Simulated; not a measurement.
The cost of calculations on C4H9CuO

C4H9CuO (SMILES CC(C)(C)[O][Cu]) has 15 atoms, and is taken here as neutral and with spin multiplicity 1. A run at the CCSD(T)/def2-TZVPP level (345 basis functions) took 20 s, on one NVIDIA H100 GPU and 2 threads of an AMD EPYC 7R13 (Zen 3). Every run below took under a minute.

Neighbour distances: Cu–O 1.80 Å, C–O 1.40 Å, C–C 1.53 Å, C–H 1.09 to 1.10 Å. Single points, run with an electronic-structure code. Hardware for each run: one NVIDIA H100 GPU and 2 threads of an AMD EPYC 7R13 (Zen 3).

Method        Basis                       Energy (hartree)  Correlation energy (hartree)  HOMO–LUMO gap (eV)  Dipole (D)  Wall time  Notes
BLYP-D4       def2-TZVPP (345 functions)  −1873.69605       –                             1.38                –           3.2 s
revPBE-D4     def2-TZVPP (345 functions)  −1873.54074       –                             1.47                –           3.2 s
B97M-V        def2-TZVPP (345 functions)  −1873.31891       –                             1.82                –           4.1 s
r²SCAN-D4     def2-TZVPP (345 functions)  −1873.52725       –                             1.86                2.87        4.1 s      also forces
CAM-B3LYP-D4  def2-TZVPP (345 functions)  −1873.66962       –                             5.98                –           6.5 s
HSE06-D4      def2-TZVPP (345 functions)  −1873.14277       –                             2.99                –           6.0 s
PBE0-D4       def2-TZVPP (345 functions)  −1873.15969       –                             3.76                –           3.9 s
B2PLYP        def2-TZVPP (345 functions)  −1873.19395       –                             –                   –           4.9 s      14 frozen orbitals
MP2           def2-QZVPP (655 functions)  −1872.18256       −1.55078                      –                   –           9.0 s      14 frozen orbitals
RPA@PBE       def2-TZVPP (345 functions)  −1872.65807       −2.18574                      –                   –           6.5 s      14 frozen orbitals
CCSD(T)       def2-TZVPP (345 functions)  −1872.07044       −1.49079                      –                   –           20 s       14 frozen orbitals

No ratio to BLYP-D4/def2-TZVPP is drawn for the higher levels, because of different settings or a GPU on a shared host.

The CCSD(T)/def2-TZVPP run was launched with:
    dft run in.yaml --threads 2 --pin off --events-out ev --progress --plain --max-ram 22528MiB --backend cuda --devices 0, --max-vram 18GiB

Times are wall-clock times, each measured once on a host shared with other jobs, which makes it rough. Other jobs may have used the GPU too. The times of the program are those of a development build of December 2026. Unless noted, its times include a search for a lower state from other starts. The results hold for the settings shown, and need not be converged.
